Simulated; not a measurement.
# Sn33Te32 at 2 levels of theory: results, times and hardware

The system is a supercell of composition Sn33Te32 with a charge of +1 per cell. A run at the HSE06 level (65 atoms, 1×1×1 shifted k mesh) finished in 3.7 min, on one NVIDIA GB300 GPU and 8 threads of an Arm Neoverse V2.

Cell: 65 atoms, edges of 12.569 Å, angles of 90°, 30.55 Å³ per atom. Single point with forces, populations and analysis of states, computed with an electronic-structure code. Settings: plane waves to 420 eV with PAW; a 1×1×1 shifted k mesh; spin-polarised; symmetry off. HSE06 took 3.7 min on one NVIDIA GB300 GPU and 8 threads of an Arm Neoverse V2. Result: largest force 0.117 eV/Å.

At one k point in this cell, the results of HSE06 may be off.

Starting cell: 65 atoms, edges of 12.569 Å, angles of 90°, 30.55 Å³ per atom. Its atoms' positions may differ from those above. Relaxation of the atoms, computed with an electronic-structure code. Further output: populations. Settings: plane waves to 420 eV with PAW; a 1×1×1 shifted k mesh; spin-polarised; symmetry off. PBEsol took 39 s on one NVIDIA GB300 GPU and 8 threads of an Arm Neoverse V2. Result: gap 0.06 eV, net moment 0.90 μB.

The HSE06 run was launched with `dft run in.yaml --threads 8 --pin off --max-ram 118750MiB --runs-dir r --events-out ev --progress --plain --backend cuda --devices 0,`.

Each time is the wall time of a single run on a shared host, where other jobs can slow it. Other jobs may have used the GPU too. The times of the program are those of a development build of December 2026. With spin, its times can include a search for a lower state. Gaps lie between the cell's highest filled and lowest empty level on the k mesh. Results belong to these settings; their convergence is not shown here.
